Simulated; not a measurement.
# The cost of calculations on InSiNH4O

InSiNH4O has 8 atoms, and is taken here as neutral and with spin multiplicity 1. A run at the r²SCAN-D4/def2-SVP level (92 basis functions) needed 3.6 s, on 1 thread of an Intel Xeon at 2.5 GHz (Skylake/Cascade Lake). Every run below took under ten seconds.

Neighbour distances: In–N 2.11 Å, Si–O 1.51 Å, Si–H 1.46 Å, N–H 1.01 to 1.02 Å. No bond of normal length joins InNH2 and SiH2O, which come within 2.75 Å. Single points, run with an electronic-structure code. Hardware for each run: 1 thread of an Intel Xeon at 2.5 GHz (Skylake/Cascade Lake).
- r²SCAN-D4 (def2-SVP, 92 functions; no search from other starts; core potential): 3.6 s; energy −611.78029 hartree
- HF (STO-3G, 50 functions): 2.0 s; energy −6098.26482 hartree

No cost ratio is given, since the runs differ in settings.

The r²SCAN-D4/def2-SVP run was launched with `dft run input.yaml --threads 1 --pin off --max-ram 2610MiB --events-out events.jsonl --progress --plain --runs-dir runs`.

Times are wall-clock times, each measured once on a shared host, where other jobs can slow it. The times of the program are those of a development build of December 2026. Unless noted, its times include a search for a lower state from other starts. Results belong to these settings; their convergence is not shown here.
